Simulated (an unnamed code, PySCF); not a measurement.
# C5H12S: results and run times by method

C5H12S (SMILES CC(C)(C)CS) has 18 atoms, and is taken here as neutral and with spin multiplicity 1. A run at the CCSD(T)/def2-TZVPP level (365 basis functions) needed 17 s in the unnamed code, on one NVIDIA H100 GPU and 2 threads of an AMD EPYC 7R13 (Zen 3).

Neighbour distances: C–S 1.81 Å, C–C 1.52 to 1.53 Å, S–H 1.34 Å, C–H 1.09 Å. Single points, run with the unnamed code. Each one ran with one NVIDIA H100 GPU and 2 threads of an AMD EPYC 7R13 (Zen 3).

| Method | Basis | Energy (hartree) | Correlation energy (hartree) | HOMO–LUMO gap (eV) | Dipole (D) | Wall time | Notes |
| --- | --- | --- | --- | --- | --- | --- | --- |
| BLYP-D4 | def2-TZVPP (365 functions) | −595.94139 | – | 5.03 | – | 6.5 s |  |
| revPBE-D4 | def2-TZVPP (365 functions) | −595.95141 | – | 5.18 | – | 6.5 s |  |
| B97M-V | def2-TZVPP (365 functions) | −595.95104 | – | 5.63 | – | 8.1 s |  |
| r²SCAN-D4 | def2-TZVPP (365 functions) | −595.89287 | – | 5.78 | 1.63 | 7.0 s | also forces |
| CAM-B3LYP-D4 | def2-TZVPP (365 functions) | −595.94586 | – | 9.49 | – | 9.1 s |  |
| HSE06-D4 | def2-TZVPP (365 functions) | −595.64847 | – | 6.47 | – | 14 s |  |
| PBE0-D4 | def2-TZVPP (365 functions) | −595.66992 | – | 7.25 | – | 7.5 s |  |
| PBE-QIDH | def2-TZVPP (365 functions) | −595.55063 | – | – | – | 9.5 s | 10 frozen orbitals |
| MP2 | def2-QZVPP (715 functions) | −595.10743 | −1.14166 | – | – | 14 s | 10 frozen orbitals |
| RPA@PBE | def2-TZVPP (365 functions) | −595.69417 | −1.80936 | – | – | 6.5 s | 10 frozen orbitals |
| CCSD(T) | def2-TZVPP (365 functions) | −595.13431 | −1.18909 | – | – | 17 s | 10 frozen orbitals |

No ratio to BLYP-D4/def2-TZVPP is drawn for the higher levels, because of different settings or a GPU on a shared host.

Another geometry was used too. Neighbour distances: C–S 1.83 Å, C–C 1.53 Å, S–H 1.33 Å, C–H 1.09 Å. Single points, run with PySCF 2.14.0. Settings: 6-31G* (112 functions). Each one ran with 1 thread of an Intel Xeon at 2.5 GHz (Skylake/Cascade Lake).

| Method | Energy (hartree) | Correlation energy (hartree) | HOMO–LUMO gap (eV) | Dipole (D) | Notes |
| --- | --- | --- | --- | --- | --- |
| PBE | −595.45949 | – | 5.48 | 1.81 |  |
| r²SCAN | −595.76654 | – | 6.02 | 1.88 |  |
| PBE0 | −595.54318 | – | 7.75 | 1.84 |  |
| B2PLYP | −595.51307 | – | – | – | 10 frozen orbitals |
| CCSD(T) | −594.71722 | −0.88284 | – | – | 10 frozen orbitals |

The CCSD(T)/def2-TZVPP run was launched with `dft run in.yaml --threads 2 --pin off --events-out ev --progress --plain --max-ram 32768MiB --backend cuda --devices 0, --max-vram 18GiB`.

Times are wall-clock times, each measured once on a host shared with other jobs, which makes it rough. Other jobs may have used the GPU too. The unnamed code was a development build of December 2026, and later builds may differ in speed. Unless noted, its times include a search for a lower state from other starts. The results hold for the settings shown, and need not be converged.
